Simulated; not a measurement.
Timings for AlB3: PBE, CCSD(T) and more

AlB3 has 4 atoms, and is taken here with a charge of +1 and with spin multiplicity 4, which need not be its ground state. A run at the CCSD(T)/def2-TZVPP level (135 basis functions) took 12 s, on 4 threads of an Arm Neoverse V1, building on an earlier run. Every run below took under a minute.

Neighbour distances: Al–B 2.18 Å, B–B 1.56 to 1.84 Å. Single points, computed with an electronic-structure code. Settings: unrestricted; no search from other starts. Hardware for each run: 4 threads of an Arm Neoverse V1.

Method     Basis                       Energy (hartree)  Correlation energy (hartree)  Wall time  Notes
BLYP-D4    def2-TZVP (130 functions)   −316.43814        –                             1.4 s      started from an earlier run
PBE-D4     def2-TZVP (130 functions)   −316.19475        –                             1.5 s      started from an earlier run
r²SCAN-D4  def2-TZVP (130 functions)   −316.36747        –                             6.5 s      started from an earlier run
HF         STO-3G (24 functions)       −311.66581        –                             0.10 s
BHLYP-D4   def2-TZVP (130 functions)   −316.41046        –                             3.2 s      started from an earlier run
PBE0-D4    def2-TZVP (130 functions)   −316.22303        –                             2.4 s      started from an earlier run
ωB97X-V    def2-TZVP (130 functions)   −316.36425        –                             10 s       started from an earlier run
PBE-QIDH   def2-TZVP (130 functions)   −316.09718        –                             2.8 s      8 frozen orbitals; started from an earlier run
MP2        def2-TZVP (130 functions)   −315.72241        −0.23260                      0.95 s     8 frozen orbitals; started from an earlier run
RPA@PBE    def2-TZVP (130 functions)   −315.95884        −0.51071                      1.8 s      8 frozen orbitals; started from an earlier run
CCSD(T)    def2-TZVPP (135 functions)  −315.78976        −0.29991                      12 s       8 frozen orbitals; started from an earlier run

No ratio to PBE-D4/def2-TZVP is drawn for the higher levels, because of different settings or a start from an earlier run. ⟨S²⟩ of the unrestricted determinant reaches 4.12, against 3.75 for a pure spin state. The T1 diagnostic reaches 0.070, so coupled cluster is less dependable here than usual.

The CCSD(T)/def2-TZVPP run was launched with:
    dft run in.yaml --threads 4 --pin off --events-out ev --progress --plain --max-ram 3916MiB

Each time is the wall time of a single run on a host shared with other jobs, which makes it rough. The program was a development build of December 2026, and later builds may differ in speed. Results belong to these settings; their convergence is not shown here.
